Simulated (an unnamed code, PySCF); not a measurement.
Timings for N2: PBE and more

The system is N2 in a periodic box.

Starting cell: 2 atoms, edges of 12.000, 12.600 and 13.200 Å, angles of 90°. Relaxations of the atoms, computed with the unnamed code. Further output: fields on a grid. Settings: a 1×1×1 k mesh; no spin polarisation.

Method  Basis        Gap (eV)  Wall time  Hardware
PBE     PAW, 420 eV  8.24      6.8 s      4 threads, Intel Xeon Platinum 8375C (Ice Lake)
r²SCAN  PAW, 500 eV  9.12      45 s       4 threads, Intel Xeon Platinum 8375C (Ice Lake)
HSE06   PAW, 420 eV  10.88     18 s       4 threads, Intel Xeon 6975P-C (Granite Rapids)

No ratio to PBE is drawn for r²SCAN or HSE06, since the runs differ in hardware or settings. From PBE to HSE06 the gap goes from 8.24 to 10.88 eV.

Another structure of this composition: 2 atoms, edges of 10.000 Å, angles of 90°. Single points, computed with PySCF 2.14.0. Settings: Gaussian basis pob-tzvp-rev2 (all-electron); a 1×1×1 k mesh; no spin polarisation; integrals read from an earlier run. Each run used 2 threads of an Intel Xeon at 2.7 GHz.

Method     Gap (eV)  Correlation energy (eV/atom)  Notes
RPA@PBE    –         −5.380                        2 frozen bands
G₀W₀@PBE0  18.59     –                             2 frozen bands

The 18.59 eV of G₀W₀@PBE0 is a quasiparticle gap; its starting point has 12.16 eV.

Another structure of this composition: 2 atoms, edges of 11.441, 11.941 and 12.441 Å, angles of 90°. Single points, run with the unnamed code. Settings: a 1×1×1 k mesh; no spin polarisation. Hardware for each run: one NVIDIA H100 GPU and 2 threads of an AMD EPYC 7R13 (Zen 3).

Method        Basis        Gap (eV)  Largest force (eV/Å)  Wall time  Notes
PBE           PAW, 420 eV  8.24      0.018                 4.0 s      also forces
r²SCAN        PAW, 500 eV  9.00      1.313                 6.4 s      also forces
HSE06-D3(BJ)  PAW, 420 eV  10.70     –                     6.6 s

No ratio to PBE is drawn for r²SCAN or HSE06-D3(BJ), since the runs differ in settings. The gap is 2.46 eV wider with HSE06-D3(BJ) than with PBE.

The G₀W₀@PBE0 run was launched with:
    OMP_NUM_THREADS=2 python -u run.py > log

Times are wall-clock times, each measured once on a shared host, where other jobs can slow it. Other jobs may have used the GPU too. The unnamed code was a development build of December 2026, and later builds may differ in speed. Gaps lie between the cell's highest filled and lowest empty level on the k mesh. The results hold for the settings shown, and need not be converged.
